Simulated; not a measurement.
C2H6B2O: results and run times by method

C2H6B2O has 11 atoms, and is taken here as neutral and with spin multiplicity 1. A run at the CCSD(T)/def2-SVP level (100 basis functions) took 5.4 s, on 2 threads of an Arm Neoverse V2.

Neighbour distances include: C–O 1.39 to 1.44 Å, C–C 1.58 Å, B–C 1.51 to 1.76 Å, B–B 1.87 Å. Single points, computed with an electronic-structure code. Each one ran with 2 threads of an Arm Neoverse V2.

Method   Basis                       Energy (hartree)  Correlation energy (hartree)  Wall time  Notes
MP2      def2-TZVPP (239 functions)  −204.22107        −0.79697                      3.6 s      5 frozen orbitals
CCSD(T)  def2-SVP (100 functions)    −203.90919        −0.71802                      5.4 s      5 frozen orbitals

No ratio is drawn from the two times, since the runs differ in settings.

The CCSD(T)/def2-SVP run was launched with:
    dft run input.yaml --threads 2 --pin off --max-ram 5220MiB --events-out events.jsonl --progress --plain --runs-dir runs

Each time is the wall time of a single run on a host shared with other jobs, which makes it rough. The program was a development build of December 2026, and later builds may differ in speed. Unless noted, its times include a search for a lower state from other starts. The results hold for the settings shown, and need not be converged.
